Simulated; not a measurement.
# The cost of calculations on FeGa

The system is a crystal of composition FeGa. A run at the r²SCAN level (2 atoms, 18×18×10 k mesh) took 1.9 min, on 1 thread of an Arm Neoverse V1. Every run below took under five minutes.

Cell: 2 atoms, space group P-6m2, edges of 2.748, 2.748 and 4.031 Å, angles of 90°, 90° and 120°, 13.18 Å³ per atom. Single points with forces and stress, run with an electronic-structure code. Settings: spin-polarised.
- LDA (plane waves to 420 eV with PAW; 12×12×7 mesh): 5.8 s on 2 threads of an Arm Neoverse V1; no gap, pressure −12.5 GPa, net moment 1.98 μB
- PBEsol (plane waves to 420 eV with PAW; 12×12×7 mesh): 6.2 s on 2 threads of an Arm Neoverse V1; no gap, pressure −6.8 GPa, net moment 2.04 μB
- r²SCAN (plane waves to 500 eV with PAW; 18×18×10 mesh; also populations and fields on a grid): 1.9 min on 1 thread of an Arm Neoverse V1; no gap, pressure 1.3 GPa, net moment 2.52 μB

No ratio to LDA is drawn for r²SCAN, since the runs differ in hardware and settings.

The r²SCAN run was launched with `dft run input.yaml --threads 1 --pin off --max-ram 2560MiB --backend cpu --events-out ev --progress --plain --runs-dir out`.

Each time is the wall time of a single run on a shared host, where other jobs can slow it. The program was a development build of December 2026, and later builds may differ in speed. Some runs may not have reached the lowest state. Results belong to these settings; their convergence is not shown here.
